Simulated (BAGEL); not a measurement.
CH4N2Si at 3 levels of theory: results, times and hardware

CH4N2Si (SMILES N#C[SiH2]N) has 8 atoms, and is taken here as neutral and with spin multiplicity 1. A run at the B3LYP/6-311+G** level (120 basis functions) needed 11 s in BAGEL, on 1 thread of an Arm Neoverse V2. Every run below took under a minute.

Neighbour distances include: Si–N 1.72 Å, Si–C 1.87 Å, C–N 1.15 Å, Si–H 1.46 to 1.47 Å. Single points, computed with BAGEL 1.2.2. Settings: 6-311+G** (120 functions); density fitting with qzvpp-jkfit. Hardware for each run: 1 thread of an Arm Neoverse V2.

Method  Energy (hartree)  HOMO–LUMO gap (eV)  Dipole (D)  Wall time
HF      −438.10629        12.85               4.64        1.8 s
B3LYP   −439.59895        6.70                4.43        11 s
PBE0    −439.26930        7.18                4.42        11 s

No ratio to HF is drawn for B3LYP or PBE0, because of a very short run.

The B3LYP run was launched with:
    BAGEL_NUM_THREADS=1 BAGEL input.json > input.out

Each time is the wall time of a single run on a host shared with other jobs, which makes it rough. Results belong to these settings; their convergence is not shown here.
